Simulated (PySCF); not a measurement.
# What mPW1PW91 and PBE0 cost for C5H3F3O2

C5H3F3O2 (SMILES FC1=C(C(F)F)OC=CO1) has 13 atoms, and is taken here as neutral and with spin multiplicity 1. An NMR calculation at the PBE0/pcSseg-1 level (185 basis functions) took 30 s in PySCF, on 1 thread of an Arm Neoverse V1. Every run below took under a minute.

Neighbour distances: C–F 1.33 to 1.35 Å, C–O 1.36 to 1.40 Å, C–C 1.32 to 1.50 Å, C–H 1.07 to 1.10 Å. NMR calculations, run with PySCF 2.14.0 (with in-house routines). Settings: pcSseg-1 (185 functions); density fitting. Hardware for each run: 1 thread of an Arm Neoverse V1.
- PBE0 (also field gradients and fields on a grid): 30 s; mean C shielding 53.0 ppm, mean H shielding 25.66 ppm, HOMO–LUMO gap 5.52 eV
- mPW1PW91: 23 s; mean C shielding 52.0 ppm, mean H shielding 25.71 ppm, HOMO–LUMO gap 5.53 eV

No cost ratio is given, since the runs differ in settings.

Each time is the wall time of a single run on a shared host, where other jobs can slow it. Results belong to these settings; their convergence is not shown here.
